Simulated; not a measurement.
# What BLYP and CCSD(T) cost for SnNH3S2

SnNH3S2 (SMILES [NH2][SnH]1[S][S]1) has 7 atoms, and is taken here as neutral and with spin multiplicity 1. A run at the CCSD(T)/def2-TZVPP level (207 basis functions) needed 2.0 min, on 2 threads of an Arm Neoverse V2. Every run below took under five minutes.

Neighbour distances include: Sn–S 2.36 to 2.38 Å, Sn–N 2.00 Å, S–S 2.18 Å, Sn–H 1.69 Å. Single points, run with an electronic-structure code. Settings: core potential. Hardware for each run: 2 threads of an Arm Neoverse V2.

| Method | Basis | Energy (hartree) | Correlation energy (hartree) | HOMO–LUMO gap (eV) | Dipole (D) | Wall time | Notes |
| --- | --- | --- | --- | --- | --- | --- | --- |
| BLYP-D4 | def2-TZVPP (207 functions) | −1067.25585 | – | 2.37 | – | 2.6 s |  |
| revPBE-D4 | def2-TZVPP (207 functions) | −1067.22132 | – | 2.52 | – | 2.6 s |  |
| B97M-V | def2-TZVPP (207 functions) | −1067.10678 | – | 3.03 | – | 11 s |  |
| r²SCAN-D4 | def2-TZVPP (207 functions) | −1067.31499 | – | 2.92 | 3.69 | 6.5 s | also forces |
| HF | def2-TZVPD (212 functions) | −1064.67333 | – | – | 4.00 | 4.7 s | also forces |
| HSE06-D4 | def2-TZVPP (207 functions) | −1066.96928 | – | 3.80 | – | 4.3 s |  |
| PBE0-D4 | def2-TZVPP (207 functions) | −1066.98830 | – | 4.57 | – | 3.6 s |  |
| ωB97X-V | def2-TZVPP (207 functions) | −1067.15404 | – | – | – | 10 s |  |
| B2PLYP | def2-TZVPP (207 functions) | −1066.80889 | – | – | – | 7.0 s | 15 frozen orbitals |
| MP2 | def2-QZVPP (369 functions) | −1065.84418 | −1.14297 | – | – | 18 s | 15 frozen orbitals |
| RPA@PBE | def2-TZVPP (207 functions) | −1065.97714 | −1.36504 | – | – | 6.5 s | 15 frozen orbitals |
| CCSD(T) | def2-TZVPP (207 functions) | −1065.62145 | −0.94776 | – | – | 2.0 min | 15 frozen orbitals |

At the same numerical settings on the same kind of machine, B2PLYP/def2-TZVPP took about 2.7 times as long as BLYP-D4/def2-TZVPP, RPA@PBE/def2-TZVPP about 2.5 times and CCSD(T)/def2-TZVPP about 45 times. No ratio to BLYP-D4/def2-TZVPP is drawn for r²SCAN-D4/def2-TZVPP or MP2/def2-QZVPP, since the runs differ in settings.

The CCSD(T)/def2-TZVPP run was launched with `dft run in.yaml --threads 2 --pin off --events-out ev --progress --plain --max-ram 4352MiB`.

Times are wall-clock times, each measured once on a host shared with other jobs, which makes it rough. The times of the program are those of a development build of December 2026. Unless noted, its times include a search for a lower state from other starts. Results belong to these settings; their convergence is not shown here.
